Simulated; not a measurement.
# The cost of calculations on CHBFOZn

CHBFOZn (SMILES O=[C]([Zn])BF) has 6 atoms, and is taken here as neutral and with spin multiplicity 2. A run at the r²SCAN-D4/def2-SVP level (92 basis functions) finished in 1.9 s, on 2 threads of an Intel Xeon 6975P-C (Granite Rapids). Every run below took under ten seconds.

Neighbour distances include: Zn–C 2.19 Å, C–O 1.20 Å, B–F 1.34 Å, B–C 1.49 Å. Single points, computed with an electronic-structure code. Settings: unrestricted. Each one ran with 2 threads of an Intel Xeon 6975P-C (Granite Rapids).
- r²SCAN-D4 (def2-SVP, 92 functions; no search from other starts): 1.9 s; energy −2017.43299 hartree
- HF (STO-3G, 39 functions): 9.3 s; energy −1991.66466 hartree

No cost ratio is given, since the runs differ in settings. ⟨S²⟩ of the unrestricted determinant reaches 2.65, against 0.75 for a pure spin state.

The r²SCAN-D4/def2-SVP run was launched with `dft run input.yaml --threads 2 --pin off --max-ram 4350MiB --events-out events.jsonl --progress --plain --runs-dir runs`.

Each time is the wall time of a single run on a host shared with other jobs, which makes it rough. The times of the program are those of a development build of December 2026. Unless noted, its times include a search for a lower state from other starts. Results belong to these settings; their convergence is not shown here.
